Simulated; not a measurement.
# Timings for C7H7FO: r²SCAN, CCSD(T) and more

C7H7FO (SMILES O=CC1=CC(F)=CCC1) has 16 atoms, and is taken here as neutral and with spin multiplicity 1. A run at the CCSD(T)/def2-SVP level (161 basis functions) finished in 2.8 min, on 2 threads of an Arm Neoverse V2. Every run below took under five minutes.

Neighbour distances: C–F 1.35 Å, C–O 1.22 Å, C–C 1.36 to 1.54 Å, C–H 1.10 to 1.13 Å. Single points, computed with an electronic-structure code. Each one ran with 2 threads of an Arm Neoverse V2.

| Method | Basis | Energy (hartree) | Correlation energy (hartree) | Wall time | Notes |
| --- | --- | --- | --- | --- | --- |
| MP2 | def2-TZVPP (377 functions) | −445.17368 | −1.59241 | 35 s | 9 frozen orbitals |
| CCSD(T) | def2-SVP (161 functions) | −444.46406 | −1.39240 | 2.8 min | 9 frozen orbitals |

No cost ratio is given, since the runs differ in settings.

Another geometry was used too. Neighbour distances: C–F 1.35 Å, C–O 1.21 Å, C–C 1.33 to 1.53 Å, C–H 1.08 to 1.11 Å. Single point, run with an electronic-structure code. Settings: def2-SVP (161 functions); no search from other starts. r²SCAN-D4 took 5.1 s on 2 threads of an Arm Neoverse V2. Result: energy −445.41310 hartree, HOMO–LUMO gap 2.76 eV.

The CCSD(T)/def2-SVP run was launched with `dft run input.yaml --threads 2 --pin off --max-ram 5220MiB --events-out events.jsonl --progress --plain --runs-dir runs`.

Times are wall-clock times, each measured once on a shared host, where other jobs can slow it. The program was a development build of December 2026, and later builds may differ in speed. Unless noted, its times include a search for a lower state from other starts. The results hold for the settings shown, and need not be converged.
